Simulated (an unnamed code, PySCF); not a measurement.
# What r²SCAN and CCSD(T) cost for C3H7ClGeO

C3H7ClGeO (SMILES C[C](=O)[GeH2][CH2]Cl) has 13 atoms, and is taken here as neutral and with spin multiplicity 1. A run at the CCSD(T)/def2-SVP level (141 basis functions) needed 40 s in the unnamed code, on 2 threads of an Intel Xeon at 2.7 GHz.

Neighbour distances include: Ge–C 1.97 to 2.01 Å, C–Cl 1.79 Å, C–O 1.21 Å, C–C 1.50 Å. Single points, run with the unnamed code. Each run used 2 threads of an Intel Xeon at 2.7 GHz.
- MP2 (def2-TZVPP, 312 functions; 18 frozen orbitals): 17 s; energy −2728.66263 hartree, correlation energy −1.18302 hartree
- CCSD(T) (def2-SVP, 141 functions; 18 frozen orbitals): 40 s; energy −2727.87502 hartree, correlation energy −1.04184 hartree

No cost ratio is given, since the runs differ in settings.

Another geometry was used too. Neighbour distances include: Ge–C 1.99 to 2.02 Å, C–Cl 1.78 Å, C–O 1.20 Å, C–C 1.49 Å. TDDFT calculation with polarisability, run with PySCF 2.14.0 (with in-house routines). Settings: def2-SVPD (204 functions); density fitting; continuum solvent, dichloromethane; PBE0 (6 singlets). Result: lowest singlet excitation 3.72 eV, HOMO–LUMO gap 5.81 eV.

Neighbour distances include: Ge–C 1.99 to 2.02 Å, C–Cl 1.78 Å, C–O 1.20 Å, C–C 1.49 Å. Single point, computed with the unnamed code. Settings: def2-SVP (141 functions); no search from other starts. r²SCAN-D4 took 2.9 s on 2 threads of an Intel Xeon at 2.7 GHz. Result: energy −2730.24560 hartree, HOMO–LUMO gap 3.77 eV.

The CCSD(T)/def2-SVP run was launched with `dft run input.yaml --threads 2 --pin off --max-ram 5220MiB --events-out events.jsonl --progress --plain --runs-dir runs`.

Each time is the wall time of a single run on a host shared with other jobs, which makes it rough. The times of the unnamed code are those of a development build of December 2026. Unless noted, its times include a search for a lower state from other starts. Results belong to these settings; their convergence is not shown here.
